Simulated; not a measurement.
# How long does r²SCAN take for SbHF?

SbHF has 3 atoms, and is taken here with a charge of −1 and with spin multiplicity 1. A run at the r²SCAN-D4/def2-SVPD level (63 basis functions) finished in 4.8 s, on 1 thread of an Intel Xeon at 2.5 GHz (Skylake/Cascade Lake).

Neighbour distances: F–H 0.97 Å. No bond of normal length joins HF and Sb, which come within 2.17 Å. Single points, run with an electronic-structure code. Hardware for each run: 1 thread of an Intel Xeon at 2.5 GHz (Skylake/Cascade Lake).

| Method | Basis | Energy (hartree) | Wall time | Notes |
| --- | --- | --- | --- | --- |
| r²SCAN-D4 | def2-SVPD (63 functions) | −340.63127 | 4.8 s | no search from other starts; core potential |
| HF | STO-3G (33 functions) | −6349.67085 | 2.2 s |  |

No cost ratio is given, since the runs differ in settings. A busy host probably lengthened the runs of r²SCAN-D4/def2-SVPD and HF/STO-3G.

The r²SCAN-D4/def2-SVPD run was launched with `dft run input.yaml --threads 1 --pin off --max-ram 2610MiB --events-out events.jsonl --progress --plain --runs-dir runs`.

Each time is the wall time of a single run on a host shared with other jobs, which makes it rough. The times of the program are those of a development build of December 2026. Unless noted, its times include a search for a lower state from other starts. Results belong to these settings; their convergence is not shown here.
